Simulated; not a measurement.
# What r²SCAN and PBE0 cost for C4H10AlF

C4H10AlF (SMILES C[CH2][Al]([F])[CH2]C) has 16 atoms, and is taken here as neutral and with spin multiplicity 3, which need not be its ground state. A run at the PBE0/def2-SVPD level (207 basis functions) needed 28 s, on 2 threads of an Arm Neoverse V2. Every run below took under a minute.

Neighbour distances: Al–F 1.68 Å, Al–C 1.96 Å, C–C 1.53 Å, C–H 1.10 to 1.11 Å. Single point, run with an electronic-structure code. Settings: def2-SVPD (207 functions); unrestricted. PBE0 took 28 s on 2 threads of an Arm Neoverse V2. Result: energy −499.95400 hartree.

Another geometry was used too. Neighbour distances: Al–F 1.66 Å, Al–C 2.00 to 2.01 Å, C–C 1.53 to 1.54 Å, C–H 1.09 to 1.10 Å. Single point, run with an electronic-structure code. Settings: def2-SVP (138 functions); unrestricted; no search from other starts. r²SCAN-D4 took 7.2 s on 2 threads of an Arm Neoverse V2. Result: energy −500.17728 hartree.

The PBE0/def2-SVPD run was launched with `dft run input.yaml --threads 2 --pin off --max-ram 6090MiB --events-out events.jsonl --progress --plain --runs-dir runs`.

Times are wall-clock times, each measured once on a shared host, where other jobs can slow it. The times of the program are those of a development build of December 2026. Unless noted, its times include a search for a lower state from other starts. Results belong to these settings; their convergence is not shown here.
